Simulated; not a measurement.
CH4AgSSi at 2 levels of theory: results, times and hardware

CH4AgSSi has 8 atoms, and is taken here as neutral and with spin multiplicity 2. A run at the r²SCAN-D4/def2-SVP level (101 basis functions) took 1.7 s, on 2 threads of an AMD EPYC 9B45 (Zen 5).

Neighbour distances include: Ag–Si 2.49 Å, Ag–C 2.18 Å, Si–S 1.99 Å, Ag–H 1.58 Å. Single points, run with an electronic-structure code. Settings: unrestricted. Each one ran with 2 threads of an AMD EPYC 9B45 (Zen 5).

Method     Basis                     Energy (hartree)  Wall time  Notes
r²SCAN-D4  def2-SVP (101 functions)  −874.82233        1.7 s      no search from other starts; core potential
HF         STO-3G (54 functions)     −5865.03220       11 s

No cost ratio is given, since the runs differ in settings. ⟨S²⟩ of the unrestricted determinant reaches 1.32, against 0.75 for a pure spin state.

The r²SCAN-D4/def2-SVP run was launched with:
    dft run input.yaml --threads 2 --pin off --max-ram 4350MiB --events-out events.jsonl --progress --plain --runs-dir runs

Each time is the wall time of a single run on a shared host, where other jobs can slow it. The times of the program are those of a development build of December 2026. Unless noted, its times include a search for a lower state from other starts. The results hold for the settings shown, and need not be converged.
